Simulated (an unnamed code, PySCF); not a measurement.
# What PBE and RPA@PBE cost for VSeF3

VSeF3 has 5 atoms, and is taken here as neutral and with spin multiplicity 1. A run at the RPA@PBE/def2-TZVP level (186 basis functions) finished in 4.6 s in the unnamed code, on 4 threads of an Arm Neoverse V1, building on an earlier run.

Neighbour distances: V–Se 2.14 Å, V–F 1.70 Å. Single points, run with the unnamed code. Settings: no search from other starts. Hardware for each run: 4 threads of an Arm Neoverse V1.

| Method | Basis | Energy (hartree) | Correlation energy (hartree) | HOMO–LUMO gap (eV) | Wall time | Notes |
| --- | --- | --- | --- | --- | --- | --- |
| PBE-D4 | def2-TZVP (186 functions) | −3644.60917 | – | 2.34 | 2.2 s | started from an earlier run |
| r²SCAN-D4 | def2-TZVP (186 functions) | −3645.29377 | – | 2.53 | 4.3 s | started from an earlier run |
| HF | STO-3G (51 functions) | −3601.04373 | – | 11.86 | 0.25 s |  |
| B3LYP-D4 | def2-TZVP (186 functions) | −3645.47752 | – | 3.82 | 3.5 s | started from an earlier run |
| PBE0-D4 | def2-TZVP (186 functions) | −3644.62994 | – | 4.25 | 3.3 s | started from an earlier run |
| ωB97M-V | def2-TZVP (186 functions) | −3645.11930 | – | 8.47 | 11 s | started from an earlier run |
| B2PLYP | def2-TZVP (186 functions) | −3644.74191 | – | – | 6.0 s | 17 frozen orbitals; started from an earlier run |
| MP2 | def2-TZVP (186 functions) | −3642.80584 | −1.59848 | – | 14 s | 17 frozen orbitals; started from an earlier run |
| RPA@PBE | def2-TZVP (186 functions) | −3643.34969 | −2.28143 | – | 4.6 s | 17 frozen orbitals; started from an earlier run |

No ratio to PBE-D4/def2-TZVP is drawn for the higher levels, because of a start from an earlier run.

Another geometry was used too. Neighbour distances: V–Se 2.17 Å, V–F 1.65 Å. Single points with forces, run with PySCF 2.14.0. Settings: 6-31G* (108 functions). Hardware for each run: 1 thread of an Intel Xeon at 2.7 GHz.

| Method | Energy (hartree) | HOMO–LUMO gap (eV) | Dipole (D) |
| --- | --- | --- | --- |
| SVWN5 | −3637.51362 | 2.20 | 1.35 |
| r²SCAN | −3644.74497 | 2.38 | 1.53 |
| B3LYP | −3644.92359 | 3.61 | 1.20 |

The RPA@PBE/def2-TZVP run was launched with `dft run in.yaml --threads 4 --pin off --events-out ev --progress --plain --max-ram 3916MiB`.

Times are wall-clock times, each measured once on a shared host, where other jobs can slow it. The times of the unnamed code are those of a development build of December 2026. The results hold for the settings shown, and need not be converged.
